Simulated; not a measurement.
# How long does r²SCAN take for TiMoGe4?

The system is a crystal of composition TiMoGe4. A run at the r²SCAN level (6 atoms, 12×12×6 k mesh) needed 62 s, on 4 threads of an Intel Xeon Platinum 8488C (Sapphire Rapids).

Cell: 6 atoms, space group P4/mmm, edges of 3.339, 3.339 and 8.497 Å, angles of 90°, 15.79 Å³ per atom. Single points with forces and stress, computed with an electronic-structure code. Settings: no spin polarisation. Each run used 4 threads of an Intel Xeon Platinum 8488C (Sapphire Rapids).

| Method | Basis | k mesh | Gap (eV) | Pressure (GPa) | Largest force (eV/Å) | Wall time | Notes |
| --- | --- | --- | --- | --- | --- | --- | --- |
| PBE | PAW, 420 eV | 6×6×2 | none | 0.1 | 0.079 | 1.5 s |  |
| r²SCAN | PAW, 500 eV | 12×12×6 | none | −3.2 | 0.092 | 62 s | also bands on a path, DOS, Bader charges, populations and fields on a grid |

No cost ratio is given, since the runs differ in settings.

The r²SCAN run was launched with `dft run input.yaml --threads 4 --pin off --max-ram 8192MiB --backend cpu --events-out ev --progress --plain --runs-dir out`.

Each time is the wall time of a single run on a host shared with other jobs, which makes it rough. The program was a development build of December 2026, and later builds may differ in speed. Results belong to these settings; their convergence is not shown here.
